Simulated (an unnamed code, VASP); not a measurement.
# How long does HSE06 take for In3Al9As9P3?

The system is an interface cell of composition In3Al9As9P3. A run at the HSE06 level (24 atoms, 4×3×1 k mesh) needed 14 s in the unnamed code, on one NVIDIA GB200 GPU and 8 threads of an Arm Neoverse V2.

Cell: 24 atoms, edges of 4.156, 5.878 and 23.915 Å, angles of 90°. Single point with forces, populations and analysis of states, run with the unnamed code. Settings: plane waves to 420 eV with PAW; a 4×3×1 k mesh; no spin polarisation. HSE06 took 14 s on one NVIDIA GB200 GPU and 8 threads of an Arm Neoverse V2. Result: gap 1.90 eV, largest force 0.055 eV/Å.

The cell is the same as above. Single point with forces, stress and fields on a grid, computed with VASP 6.6.1. Settings: plane waves to 400 eV with PAW (Al, As, In_d, P); a 6×4×1 k mesh; no spin polarisation; PBEsol. Result: gap 1.02 eV, largest force 0.023 eV/Å.

The HSE06 run was launched with `dft run in.yaml --threads 8 --pin off --max-ram 118750MiB --runs-dir r --events-out ev --progress --plain --backend cuda --devices 0, --max-vram 170GiB`.

Times are wall-clock times, each measured once on a shared host, where other jobs can slow it. Other jobs may have used the GPU too. The unnamed code was a development build of December 2026, and later builds may differ in speed. Gaps lie between the cell's highest filled and lowest empty level on the k mesh. Results belong to these settings; their convergence is not shown here.
